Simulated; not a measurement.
# How long does full CI take for NaSe?

NaSe has 2 atoms, and is taken here as neutral and with spin multiplicity 2. A run at the full CI/cc-pVDZ level (45 basis functions) took 3.2 min, on 1 thread of an Arm Neoverse V1.

No bond of normal length joins Se and Na, which come within 3.66 Å. Single points, run with an electronic-structure code. Each run used 1 thread of an Arm Neoverse V1.

| Method | Basis | Energy (hartree) | Correlation energy (hartree) | Dipole (D) | Wall time | Notes |
| --- | --- | --- | --- | --- | --- | --- |
| BLYP | cc-pVDZ (45 functions) | −2563.83053 | – | – | 13 s | unrestricted |
| PBE | cc-pVDZ (45 functions) | −2563.31082 | – | – | 12 s | unrestricted |
| r²SCAN | cc-pVDZ (45 functions) | −2563.74628 | – | 10.41 | 25 s | unrestricted; also forces |
| HF | cc-pVDZ (45 functions) | −2561.66424 | – | – | 2.8 s | unrestricted |
| B3LYP | cc-pVDZ (45 functions) | −2563.83885 | – | – | 9.5 s | unrestricted |
| CAM-B3LYP | cc-pVDZ (45 functions) | −2563.89954 | – | – | 5.5 s | unrestricted |
| ωB97M-V | cc-pVDZ (45 functions) | −2563.63833 | – | 11.66 | 24 s | unrestricted; also forces |
| B2PLYP | cc-pVDZ (45 functions) | −2563.24395 | – | – | 8.5 s | 19 frozen orbitals; unrestricted |
| MP2 | def2-SVPD (59 functions) | −2561.45164 | −0.10592 | – | 2.0 s | 19 frozen orbitals; unrestricted; no search from other starts; also forces |
| RPA@PBE | cc-pVDZ (45 functions) | −2561.83406 | −0.18889 | – | 16 s | 19 frozen orbitals; unrestricted |
| CCSD(T) | def2-SVPD (59 functions) | −2561.58163 | −0.23591 | – | 65 s | 10 frozen orbitals; unrestricted |
| CCSDT | STO-3G (27 functions) | −2533.35062 | −0.04206 | – | 13 s | no frozen orbitals; restricted open-shell |
| CCSDT(Q) | cc-pVDZ (45 functions) | −2561.77812 | −0.11388 | – | 27 s | 19 frozen orbitals; unrestricted |
| full CI | cc-pVDZ (45 functions) | −2561.77803 | – | – | 3.2 min | 19 frozen orbitals; restricted open-shell |

No ratio to PBE/cc-pVDZ is drawn for the higher levels, because of different settings or searches for a lower state. ⟨S²⟩ of the unrestricted determinant reaches 1.02, against 0.75 for a pure spin state. The T1 diagnostic reaches 0.067, so coupled cluster is less dependable here than usual.

The full CI/cc-pVDZ run was launched with `dft run in.yaml --threads 1 --pin off --events-out ev --progress --plain --max-ram 2393MiB`.

Times are wall-clock times, each measured once on a host shared with other jobs, which makes it rough. The times of the program are those of a development build of December 2026. Unless noted, its times include a search for a lower state from other starts. Results belong to these settings; their convergence is not shown here.
